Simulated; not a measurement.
# Timings for GeSiAsH5: r²SCAN, CCSD(T) and more

GeSiAsH5 (SMILES [SiH2]=[As][GeH3]) has 8 atoms, and is taken here as neutral and with spin multiplicity 1. A run at the CCSD(T)/def2-TZVP level (163 basis functions) needed 18 s, on 2 threads of an Intel Xeon 6975P-C (Granite Rapids).

Neighbour distances: Ge–As 2.38 Å, Si–As 2.18 Å, Ge–H 1.51 to 1.52 Å, Si–H 1.47 Å. Single points, run with an electronic-structure code. Hardware for each run: 2 threads of an Intel Xeon 6975P-C (Granite Rapids).
- r²SCAN-D4 (def2-SVP, 107 functions; no search from other starts): 1.0 s; energy −4604.69184 hartree, HOMO–LUMO gap 3.01 eV
- HF (STO-3G, 50 functions): 0.20 s; energy −4549.53248 hartree

No cost ratio is given, since the runs differ in settings.

Another geometry was used too. Neighbour distances: Ge–As 2.43 Å, Si–As 2.17 Å, Ge–H 1.54 Å, Si–H 1.49 Å. Single point, computed with an electronic-structure code. Settings: def2-TZVP (163 functions). CCSD(T) (23 frozen orbitals) took 18 s on 2 threads of an Intel Xeon 6975P-C (Granite Rapids). Result: energy −4602.09364 hartree, correlation energy −0.69220 hartree.

The CCSD(T)/def2-TZVP run was launched with `dft run input.yaml --threads 2 --pin off --max-ram 4350MiB --events-out events.jsonl --progress --plain --runs-dir runs`.

Times are wall-clock times, each measured once on a shared host, where other jobs can slow it. The times of the program are those of a development build of December 2026. Unless noted, its times include a search for a lower state from other starts. Results belong to these settings; their convergence is not shown here.
